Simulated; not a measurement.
# Timings for C4H4N2OS: HF and r²SCAN

C4H4N2OS (SMILES Cc1nnc(C=O)s1) has 12 atoms, and is taken here as neutral and with spin multiplicity 1. A run at the r²SCAN-D4/def2-SVP level (136 basis functions) finished in 1.8 s, on 4 threads of an Arm Neoverse V1. Every run below took under ten seconds.

Neighbour distances include: C–S 1.75 to 1.76 Å, C–O 1.20 Å, N–N 1.31 Å, C–N 1.29 to 1.30 Å. Single points, computed with an electronic-structure code. Each run used 4 threads of an Arm Neoverse V1.

| Method | Basis | Energy (hartree) | Wall time | Notes |
| --- | --- | --- | --- | --- |
| r²SCAN-D4 | def2-SVP (136 functions) | −737.13069 | 1.8 s | no search from other starts |
| HF | STO-3G (48 functions) | −726.39076 | 0.20 s |  |

No ratio is drawn from the two times, since the runs differ in settings.

The r²SCAN-D4/def2-SVP run was launched with `dft run input.yaml --threads 4 --pin off --max-ram 7830MiB --events-out events.jsonl --progress --plain --runs-dir runs`.

Times are wall-clock times, each measured once on a shared host, where other jobs can slow it. The times of the program are those of a development build of December 2026. Unless noted, its times include a search for a lower state from other starts. Results belong to these settings; their convergence is not shown here.
